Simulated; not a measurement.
# The cost of calculations on CH2NSi

CH2NSi has 5 atoms, and is taken here as neutral and with spin multiplicity 2. A run at the CCSD(T)/def2-TZVPP level (132 basis functions) needed 30 s, on 2 threads of an Arm Neoverse V1. Every run below took under a minute.

Neighbour distances: Si–C 1.83 Å, C–N 1.19 Å, Si–H 1.52 Å, N–H 1.01 Å. Single points, run with an electronic-structure code. Settings: def2-TZVPP (132 functions); unrestricted. Hardware for each run: 2 threads of an Arm Neoverse V1.

| Method | Energy (hartree) | Correlation energy (hartree) | Wall time | Notes |
| --- | --- | --- | --- | --- |
| PBE-D4 | −383.24386 | – | 2.1 s |  |
| r²SCAN-D4 | −383.41898 | – | 4.2 s |  |
| B3LYP-D4 | −383.52682 | – | 2.2 s |  |
| PBE0-D4 | −383.26445 | – | 2.5 s |  |
| ωB97M-V | −383.44221 | – | 7.5 s |  |
| CCSD(T) | −382.85245 | −0.49081 | 30 s | 7 frozen orbitals |

No ratio to PBE-D4 is drawn for the higher levels, because of different settings or searches for a lower state.

Neighbour distances at the start: Si–C 1.79 Å, C–N 1.22 Å, Si–H 1.47 Å, N–H 1.01 Å. Geometry optimisations, run with an electronic-structure code. Settings: unrestricted.

| Method | Basis | Energy (hartree) | Dipole (D) | Wall time | Hardware |
| --- | --- | --- | --- | --- | --- |
| r²SCAN-D4 | def2-SVP (56 functions) | −383.20900 | 3.13 | 47 s | 1 thread, Arm Neoverse V2 |
| PBE0-D4 | def2-TZVP (111 functions) | −383.26335 | 2.73 | 26 s | 2 threads, AMD EPYC 7B13 (Zen 3) |

No cost ratio is given, since the runs differ in hardware and settings.

The CCSD(T)/def2-TZVPP run was launched with `dft run in.yaml --threads 2 --pin off --events-out ev --progress --plain --max-ram 4352MiB`.

Times are wall-clock times, each measured once on a shared host, where other jobs can slow it. The program was a development build of December 2026, and later builds may differ in speed. Unless noted, its times include a search for a lower state from other starts. Results belong to these settings; their convergence is not shown here.
